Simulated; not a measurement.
# What PBEsol and HSE06 cost for NaMg32Te32

The system is a supercell of composition NaMg32Te32 with a charge of +1 per cell. A run at the HSE06 level (65 atoms, 1×1×1 shifted k mesh) needed 74 s, on one NVIDIA GB300 GPU and 8 threads of an Arm Neoverse V2. Every run below took under five minutes.

Cell: 65 atoms, edges of 12.878 Å, angles of 90°, 32.85 Å³ per atom. Single point with forces, populations and analysis of states, run with an electronic-structure code. Settings: plane waves to 420 eV with PAW; a 1×1×1 shifted k mesh; no spin polarisation; symmetry off. HSE06 took 74 s on one NVIDIA GB300 GPU and 8 threads of an Arm Neoverse V2. Result: gap 3.92 eV, largest force 0.051 eV/Å.

Starting cell: 65 atoms, edges of 12.878 Å, angles of 90°, 32.85 Å³ per atom. Its atoms' positions may differ from those above. Relaxation of the atoms, run with an electronic-structure code. Further output: populations. Settings: plane waves to 420 eV with PAW; a 1×1×1 shifted k mesh; no spin polarisation; symmetry off. PBEsol took 8.4 s on one NVIDIA GB300 GPU and 8 threads of an Arm Neoverse V2. Result: gap 3.03 eV.

The HSE06 run was launched with `dft run in.yaml --threads 8 --pin off --max-ram 118750MiB --runs-dir r --events-out ev --progress --plain --backend cuda --devices 0,`.

Times are wall-clock times, each measured once on a host shared with other jobs, which makes it rough. Other jobs may have used the GPU too. The program was a development build of December 2026, and later builds may differ in speed. Gaps lie between the cell's highest filled and lowest empty level on the k mesh. Results belong to these settings; their convergence is not shown here.
